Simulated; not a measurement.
# LiSiNH at 3 levels of theory: results, times and hardware

LiSiNH (SMILES [Li-]1[NH+]=[Si]1) has 4 atoms, and is taken here as neutral and with spin multiplicity 2. A run at the CCSD(T)/def2-TZVPP level (106 basis functions) needed 47 s, on 1 thread of an Intel Xeon at 2.5 GHz (Skylake/Cascade Lake). Every run below took under a minute.

Neighbour distances: Si–N 1.68 Å, Li–Si 2.53 Å, Li–N 1.80 Å, N–H 1.02 Å. Single points, computed with an electronic-structure code. Settings: unrestricted. Each run used 1 thread of an Intel Xeon at 2.5 GHz (Skylake/Cascade Lake).

| Method | Basis | Energy (hartree) | Correlation energy (hartree) | Dipole (D) | Wall time | Notes |
| --- | --- | --- | --- | --- | --- | --- |
| PBE0 | def2-TZVPD (106 functions) | −352.18107 | – | 4.32 | 11 s | also forces |
| CCSD(T) | def2-TZVPP (106 functions) | −351.81701 | −0.37787 | – | 47 s | 6 frozen orbitals |

No ratio is drawn from the two times, since the runs differ in settings.

Another geometry was used too. Neighbour distances: Si–N 1.66 Å, Li–Si 2.44 Å, Li–N 1.93 Å, N–H 1.01 Å. Single point, run with an electronic-structure code. Settings: def2-SVP (46 functions); unrestricted; no search from other starts. r²SCAN-D4 took 3.6 s on 1 thread of an Intel Xeon at 2.5 GHz (Skylake/Cascade Lake). Result: energy −352.14862 hartree.

The CCSD(T)/def2-TZVPP run was launched with `dft run input.yaml --threads 1 --pin off --max-ram 2610MiB --events-out events.jsonl --progress --plain --runs-dir runs`.

Times are wall-clock times, each measured once on a shared host, where other jobs can slow it. The program was a development build of December 2026, and later builds may differ in speed. Unless noted, its times include a search for a lower state from other starts. Results belong to these settings; their convergence is not shown here.
